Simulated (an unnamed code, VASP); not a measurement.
# Rb2SnF4: results and run times by method

The system is a crystal of composition Rb2SnF4. A relaxation of cell and atoms at the r²SCAN+rVV10 level (7 atoms, 4×4×8 k mesh) needed 65 min in VASP, with 1 MPI rank on an Intel Xeon.

Starting cell: 7 atoms, space group P4/mmm, edges of 6.750, 6.750 and 3.275 Å, angles of 90°, 21.32 Å³ per atom. Relaxation of cell and atoms, run with VASP 6.6.1. Settings: plane waves to 660 eV with PAW (F, Rb_sv, Sn_d); a 4×4×8 k mesh; no spin polarisation. r²SCAN+rVV10 took 65 min with 1 MPI rank on an Intel Xeon. Result: relaxed volume 20.85 Å³/atom, gap 1.43 eV.

The time of r²SCAN+rVV10 includes a first relaxation with PBE, which took 16 min.

Starting cell: 7 atoms, space group P1, edges of 6.743, 6.710 and 3.271 Å, angles of 89.6°, 90.4° and 89.5°, 21.14 Å³ per atom. Relaxation of cell and atoms, computed with the unnamed code. Settings: plane waves to 420 eV with PAW; a 4×4×6 k mesh; no spin polarisation; PBEsol. Result: relaxed volume 25.00 Å³/atom, gap 3.37 eV.

Each step of the r²SCAN+rVV10 run was launched with `mpirun -np 1 vasp_std > vasp.out`.

Each time is the wall time of a single run on a host shared with other jobs, which makes it rough. The unnamed code was a development build of December 2026. Gaps are read on the k mesh, which can miss the band edges. Results belong to these settings; their convergence is not shown here.
